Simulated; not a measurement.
# Timings for BiBr3: PBE, PBE0 and more

The system is a crystal of composition BiBr3. A run at the PBE0 level (16 atoms, 2×2×2 k mesh) finished in 3.2 min, on 6 threads of an Intel Xeon Platinum 8259CL (Cascade Lake).

Starting cell: 16 atoms, space group P2_1/c, edges of 6.756, 9.848 and 8.429 Å, angles of 90°, 109.6° and 90°, 33.01 Å³ per atom. Relaxations of cell and atoms, run with an electronic-structure code. Settings: no spin polarisation.

| Method | Basis | k mesh | Relaxed volume (Å³/atom) | Gap (eV) | Wall time | Hardware |
| --- | --- | --- | --- | --- | --- | --- |
| PBE | PAW, 420 eV | 4×2×2 | 43.68 | 2.90 | 4.6 min | 4 threads, Arm Neoverse V2 |
| r²SCAN | PAW (an earlier set), 500 eV | 4×2×4 | 38.20 | 3.18 | 12 min | 6 threads, Intel Xeon Platinum 8259CL (Cascade Lake) |

No cost ratio is given, since the runs differ in hardware and settings.

Another cell: 16 atoms, edges of 7.081, 12.566 and 7.286 Å, angles of 90°, 109.5° and 90°, 38.20 Å³ per atom. Single point with forces, stress, DOS, Bader charges, populations and fields on a grid, computed with an electronic-structure code. Settings: plane waves to 420 eV with PAW (an earlier set); a 2×2×2 k mesh; no spin polarisation. PBE0 took 3.2 min on 6 threads of an Intel Xeon Platinum 8259CL (Cascade Lake). Result: gap 4.26 eV, pressure −0.1 GPa, largest force 0.126 eV/Å.

The PBE0 run was launched with `dft run input.yaml --threads 6 --pin off --max-ram 14336MiB --backend cpu --events-out ev --progress --plain --runs-dir out`.

Times are wall-clock times, each measured once on a shared host, where other jobs can slow it. The times of the program are those of a development build of December 2026. Gaps are read on the k mesh, which can miss the band edges. Results belong to these settings; their convergence is not shown here.
